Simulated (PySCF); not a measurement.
# GaH3 at 2 levels of theory: results, times and hardware

The system is GaH3 in a periodic box. A run at the G₀W₀@PBE0 level (4 atoms, 1×1×1 k mesh) took 8.8 s in PySCF, on 2 threads of an Intel Xeon at 2.7 GHz, building on an earlier run. Every run below took under a minute.

Cell: 4 atoms, edges of 11.000, 12.000 and 11.000 Å, angles of 90°. Single points, computed with PySCF 2.14.0. Settings: Gaussian basis def2-svp (all-electron); a 1×1×1 k mesh; no spin polarisation; integrals read from an earlier run. Each one ran with 2 threads of an Intel Xeon at 2.7 GHz.
- RPA@PBE (9 frozen bands; time includes a second solve with a finite-size correction): 15 s; correlation energy −2.416 eV/atom
- G₀W₀@PBE0 (9 frozen bands): 8.8 s; gap 11.04 eV

No cost ratio is given, because of a start from an earlier run. The 11.04 eV of G₀W₀@PBE0 is a quasiparticle gap; its starting point has 6.77 eV.

The G₀W₀@PBE0 run was launched with `OMP_NUM_THREADS=2 python -u run.py > log`.

Times are wall-clock times, each measured once on a host shared with other jobs, which makes it rough. Gaps lie between the cell's highest filled and lowest empty level on the k mesh. The results hold for the settings shown, and need not be converged.
